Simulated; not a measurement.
# How long does r²SCAN take for Sr2OsH6?

The system is a crystal of composition Sr2OsH6. A run at the r²SCAN level (9 atoms, 8×8×8 k mesh) needed 45 s, on 2 threads of an Arm Neoverse V1.

Cell: 9 atoms, space group Fm-3m, edges of 5.391 Å, angles of 60°, 12.31 Å³ per atom. Single points with forces and stress, computed with an electronic-structure code. Settings: no spin polarisation.

| Method | Basis | k mesh | Gap (eV) | Pressure (GPa) | Largest force (eV/Å) | Wall time | Hardware | Notes |
| --- | --- | --- | --- | --- | --- | --- | --- | --- |
| PBE | PAW, 420 eV | 4×4×4 | 2.43 | 1.0 | 0.108 | 2.4 s | 1 thread, AMD EPYC 7R43 (Zen 3) |  |
| r²SCAN | PAW, 500 eV | 8×8×8 | 2.78 | −0.2 | 0.001 | 45 s | 2 threads, Arm Neoverse V1 | also Bader charges and fields on a grid |

No cost ratio is given, since the runs differ in hardware and settings.

Starting cell: 9 atoms, space group Fm-3m, edges of 5.336 Å, angles of 60°, 11.94 Å³ per atom. Relaxation of cell and atoms, run with an electronic-structure code. Settings: plane waves to 500 eV with PAW; a 6×6×6 k mesh; no spin polarisation. r²SCAN+rVV10 took 12 s on 4 threads of an Arm Neoverse V2. Result: relaxed volume 12.09 Å³/atom, gap 2.75 eV.

The r²SCAN run was launched with `dft run input.yaml --threads 2 --pin off --max-ram 4096MiB --backend cpu --events-out ev --progress --plain --runs-dir out`.

Each time is the wall time of a single run on a host shared with other jobs, which makes it rough. The program was a development build of December 2026, and later builds may differ in speed. Gaps are read on the k mesh, which can miss the band edges. Results belong to these settings; their convergence is not shown here.
